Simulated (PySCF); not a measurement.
# C5H14N2 at 2 levels of theory: results, times and hardware

C5H14N2 (SMILES CC(N)C(C)CN) has 21 atoms, and is taken here as neutral and with spin multiplicity 1. An NMR calculation at the PBE0/pcSseg-1 level (189 basis functions) finished in 25 s in PySCF, on 1 thread of an Arm Neoverse V1. Every run below took under a minute.

Neighbour distances: C–N 1.45 to 1.46 Å, C–C 1.53 to 1.55 Å, N–H 1.01 to 1.02 Å, C–H 1.09 to 1.10 Å. NMR calculations, computed with PySCF 2.14.0 (with in-house routines). Settings: density fitting. Each one ran with 1 thread of an Arm Neoverse V1.

| Method | Basis | Mean C shielding (ppm) | Mean H shielding (ppm) | HOMO–LUMO gap (eV) | Wall time |
| --- | --- | --- | --- | --- | --- |
| OPBE | 6-31G* (126 functions) | 160.0 | 30.98 | 5.76 | 25 s |
| PBE0 | pcSseg-1 (189 functions) | 148.4 | 30.25 | 7.10 | 25 s |

No cost ratio is given, since the runs differ in settings.

Each time is the wall time of a single run on a shared host, where other jobs can slow it. The results hold for the settings shown, and need not be converged.
